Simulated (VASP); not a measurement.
# The cost of calculations on Pb3Te3

The system is a slab of composition Pb3Te3. A run at the r²SCAN level (6 atoms, 7×7×1 k mesh) needed 11 min in VASP, with 1 MPI rank on an Intel Xeon.

Starting cell: 6 atoms, edges of 4.644, 4.644 and 22.567 Å, angles of 90°. Relaxation of the atoms, run with VASP 6.6.1. Settings: plane waves to 520 eV with PAW (Pb_d, Te); a 6×6×1 k mesh; no spin polarisation. PBE took 21 min with 1 MPI rank on an AMD EPYC (Zen 5). Result: gap 0.89 eV.

Another structure of this composition: 6 atoms, edges of 4.619, 4.619 and 22.533 Å, angles of 90°. Single point with forces and stress, computed with VASP 6.6.1. Settings: plane waves to 440 eV with PAW (Pb_d, Te); a 7×7×1 k mesh; no spin polarisation. r²SCAN took 11 min with 1 MPI rank on an Intel Xeon. Result: gap 1.35 eV.

The time of r²SCAN includes a first step with PBE, which took 3.5 min.

Each step of the r²SCAN run was launched with `mpirun -np 1 vasp_std > vasp.out`.

Each time is the wall time of a single run on a host shared with other jobs, which makes it rough. Gaps lie between the cell's highest filled and lowest empty level on the k mesh. The results hold for the settings shown, and need not be converged.
